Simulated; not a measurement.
# Si4NH13O4 at 12 levels of theory: results, times and hardware

Si4NH13O4 has 22 atoms, and is taken here as neutral and with spin multiplicity 1. A run at the CCSD(T)/def2-SVP level (207 basis functions) needed 6.5 s, on one NVIDIA H100 GPU and 4 threads of an AMD EPYC 7R13 (Zen 3). Every run below took under a minute.

Neighbour distances include: Si–O 1.61 to 1.64 Å, Si–N 1.74 Å, Si–H 1.48 to 1.49 Å, O–H 0.96 to 0.98 Å. No bond of normal length joins SiNH5 and Si3H8O4, which come within 1.84 Å. The geometry need not be a minimum. Single points, run with an electronic-structure code.

| Method | Basis | Energy (hartree) | Correlation energy (hartree) | HOMO–LUMO gap (eV) | Wall time | Hardware | Notes |
| --- | --- | --- | --- | --- | --- | --- | --- |
| LDA | def2-TZVPP (505 functions) | −1514.64334 | – | – | 10 s | 1 × NVIDIA H100 + 4 threads, AMD EPYC 7R13 (Zen 3) |  |
| PBE-D4 | def2-TZVPP (505 functions) | −1520.96522 | – | – | 9.0 s | 1 × NVIDIA H100 + 4 threads, AMD EPYC 7R13 (Zen 3) |  |
| B97M-V | def2-TZVPP (505 functions) | −1521.57179 | – | – | 16 s | 1 × NVIDIA H100 + 4 threads, AMD EPYC 7R13 (Zen 3) |  |
| r²SCAN-D4 | def2-TZVPP (505 functions) | −1521.68966 | – | – | 8.5 s | 1 × NVIDIA H100 + 4 threads, AMD EPYC 7R13 (Zen 3) |  |
| HF | STO-3G (74 functions) | −1499.23315 | – | – | 0.65 s | 4 threads, AMD EPYC 7R13 (Zen 3) |  |
| B3LYP-D4 | def2-TZVPP (505 functions) | −1522.09809 | – | – | 6.0 s | 1 × NVIDIA H100 + 4 threads, AMD EPYC 7R13 (Zen 3) |  |
| PBE0-D4 | def2-TZVPP (505 functions) | −1521.09618 | – | 7.90 | 14 s | 1 × NVIDIA H100 + 4 threads, AMD EPYC 7R13 (Zen 3) |  |
| ωB97M-V | def2-TZVPP (505 functions) | −1521.76144 | – | – | 18 s | 1 × NVIDIA H100 + 4 threads, AMD EPYC 7R13 (Zen 3) |  |
| B2PLYP | def2-TZVPP (505 functions) | −1521.25057 | – | – | 14 s | 1 × NVIDIA H100 + 4 threads, AMD EPYC 7R13 (Zen 3) | 25 frozen orbitals |
| MP2 | def2-TZVPP (505 functions) | −1519.43537 | −1.66909 | – | 9.0 s | 1 × NVIDIA H100 + 4 threads, AMD EPYC 7R13 (Zen 3) | 25 frozen orbitals |
| RPA@PBE | def2-TZVPP (505 functions) | −1520.38984 | −2.75230 | – | 13 s | 1 × NVIDIA H100 + 4 threads, AMD EPYC 7R13 (Zen 3) | 25 frozen orbitals |
| CCSD(T) | def2-SVP (207 functions) | −1518.30057 | −1.43158 | – | 6.5 s | 1 × NVIDIA H100 + 4 threads, AMD EPYC 7R13 (Zen 3) | 25 frozen orbitals |

No ratio to PBE-D4/def2-TZVPP is drawn for the higher levels, because of different settings or a GPU on a shared host.

The CCSD(T)/def2-SVP run was launched with `dft run in.yaml --threads 4 --pin off --events-out ev --progress --plain --max-ram 66560MiB --backend cuda --devices 0, --max-vram 37GiB`.

Each time is the wall time of a single run on a host shared with other jobs, which makes it rough. Other jobs may have used the GPU too. The program was a development build of December 2026, and later builds may differ in speed. Unless noted, its times include a search for a lower state from other starts. The results hold for the settings shown, and need not be converged.
